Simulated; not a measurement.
Timings for CH6N2SiZn: LDA, CCSD(T) and more

CH6N2SiZn (SMILES [NH2][Zn][N]1C[SiH2]1) has 11 atoms, and is taken here as neutral and with spin multiplicity 1. A run at the CCSD(T)/def2-TZVPP level (283 basis functions) took 2.4 min, on 4 threads of an Intel Xeon Platinum 8488C (Sapphire Rapids). Every run below took under five minutes.

Neighbour distances include: Zn–N 1.80 to 1.81 Å, Si–N 1.70 Å, Si–C 1.83 Å, C–N 1.49 Å. Single points, run with an electronic-structure code. Hardware for each run: 4 threads of an Intel Xeon Platinum 8488C (Sapphire Rapids).

Method        Basis                       Energy (hartree)  Correlation energy (hartree)  HOMO–LUMO gap (eV)  Dipole (D)  Wall time  Notes
LDA           def2-TZVPP (283 functions)  −2214.83888       –                             3.90                –           1.1 s
revPBE-D4     def2-TZVPP (283 functions)  −2219.96167       –                             3.95                –           1.5 s
B97M-V        def2-TZVPP (283 functions)  −2219.71386       –                             4.27                –           5.5 s
r²SCAN-D4     def2-TZVPP (283 functions)  −2220.04040       –                             4.46                0.93        2.9 s      also forces
CAM-B3LYP-D4  def2-TZVPP (283 functions)  −2220.21746       –                             8.21                –           3.3 s
HSE06-D4      def2-TZVPP (283 functions)  −2219.60463       –                             5.24                –           3.1 s
PBE0-D4       def2-TZVPP (283 functions)  −2219.62125       –                             6.00                –           2.7 s
B2PLYP        def2-TZVPP (283 functions)  −2219.64060       –                             –                   –           6.0 s      17 frozen orbitals
MP2           def2-QZVPP (521 functions)  −2218.41039       −1.31437                      –                   –           18 s       17 frozen orbitals
RPA@PBE       def2-TZVPP (283 functions)  −2218.76101       −1.81123                      –                   –           6.0 s      17 frozen orbitals
CCSD(T)       def2-TZVPP (283 functions)  −2218.29327       −1.25646                      –                   –           2.4 min    17 frozen orbitals

On like hardware and at like settings, B2PLYP/def2-TZVPP took about 5.5 times as long as LDA/def2-TZVPP, RPA@PBE/def2-TZVPP about 5.5 times and CCSD(T)/def2-TZVPP about 130 times. No ratio to LDA/def2-TZVPP is drawn for r²SCAN-D4/def2-TZVPP or MP2/def2-QZVPP, since the runs differ in settings.

The CCSD(T)/def2-TZVPP run was launched with:
    dft run in.yaml --threads 4 --pin off --events-out ev --progress --plain --max-ram 10444MiB

Times are wall-clock times, each measured once on a host shared with other jobs, which makes it rough. The program was a development build of December 2026, and later builds may differ in speed. Unless noted, its times include a search for a lower state from other starts. Results belong to these settings; their convergence is not shown here.
